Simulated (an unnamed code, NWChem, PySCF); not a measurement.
# The cost of calculations on Si2H5F

Si2H5F has 8 atoms, and is taken here as neutral and with spin multiplicity 1. A run at the CCSD(T)/def2-TZVPP level (185 basis functions) took 16 s in the unnamed code, on 4 threads of a virtual AMD Turin.

Neighbour distances: Si–Si 2.34 Å, Si–F 1.61 Å, Si–H 1.49 Å. The geometry need not be a minimum. Single points, run with the unnamed code. Hardware for each run: 4 threads of a virtual AMD Turin.

| Method | Basis | Energy (hartree) | Correlation energy (hartree) | HOMO–LUMO gap (eV) | Wall time | Notes |
| --- | --- | --- | --- | --- | --- | --- |
| LDA | def2-TZVPP (185 functions) | −678.93592 | – | – | 0.91 s |  |
| PBE-D4 | def2-TZVPP (185 functions) | −681.54054 | – | – | 1.2 s |  |
| B97M-V | def2-TZVPP (185 functions) | −681.75983 | – | – | 3.6 s |  |
| r²SCAN-D4 | def2-TZVPP (185 functions) | −681.84762 | – | – | 2.0 s |  |
| B3LYP-D4 | def2-TZVPP (185 functions) | −682.00272 | – | – | 1.5 s |  |
| PBE0-D4 | def2-TZVPP (185 functions) | −681.60273 | – | 7.75 | 1.5 s |  |
| ωB97M-V | def2-TZVPP (185 functions) | −681.85969 | – | – | 3.0 s |  |
| PBE-QIDH | def2-TZVPP (185 functions) | −681.41838 | – | – | 2.6 s | 11 frozen orbitals |
| MP2 | def2-QZVPP (347 functions) | −680.90640 | −0.54714 | – | 8.6 s | 11 frozen orbitals |
| RPA@PBE | def2-TZVPP (185 functions) | −681.17670 | −0.88916 | – | 2.1 s | 11 frozen orbitals |
| CCSD(T) | def2-TZVPP (185 functions) | −680.89826 | −0.56234 | – | 16 s | 11 frozen orbitals |

On like hardware and at like settings, PBE-QIDH/def2-TZVPP took about 2.3 times as long as PBE-D4/def2-TZVPP, RPA@PBE/def2-TZVPP about 1.8 times and CCSD(T)/def2-TZVPP about 13 times. No ratio to PBE-D4/def2-TZVPP is drawn for MP2/def2-QZVPP, since the runs differ in settings.

Neighbour distances: Si–Si 2.34 Å, Si–F 1.61 Å, Si–H 1.49 Å. The geometry need not be a minimum. Single points, computed with PySCF 2.14.0.

| Method | Basis | Energy (hartree) | HOMO–LUMO gap (eV) | Dipole (D) | Hardware |
| --- | --- | --- | --- | --- | --- |
| ωB97-D4 | pc-0 (45 functions) | −681.17149 | 13.66 | 1.68 | 1 thread, Arm Neoverse V2 |
| G₀W₀@PBE0 | 6-31G* (60 functions) | – | 12.29 | – | 1 thread, Arm Neoverse V1 |

The GW gap is that between quasiparticle levels.

The geometry is the same as just above. Single points with forces, run with NWChem 7.3.0. Each one ran with 1 thread of an AMD EPYC 9R45 (Zen 5).

| Method | Basis | Energy (hartree) | HOMO–LUMO gap (eV) | Dipole (D) |
| --- | --- | --- | --- | --- |
| SVWN5 | 6-31+G* (72 functions) | −678.83553 | 5.66 | 1.46 |
| HF | def2-SVP (75 functions) | −679.99292 | – | 1.51 |
| PBE0 | def2-SVP (75 functions) | −681.26062 | 8.08 | 1.27 |

No ratio to SVWN5/6-31+G* is drawn for PBE0/def2-SVP, since the runs differ in settings.

The CCSD(T)/def2-TZVPP run was launched with `dft run in.yaml --threads 4 --pin off --events-out ev --progress --plain --max-ram 9574MiB`.

Times are wall-clock times, each measured once on a host shared with other jobs, which makes it rough. The times of the unnamed code are those of a development build of December 2026. Unless noted, its times include a search for a lower state from other starts. Results belong to these settings; their convergence is not shown here.
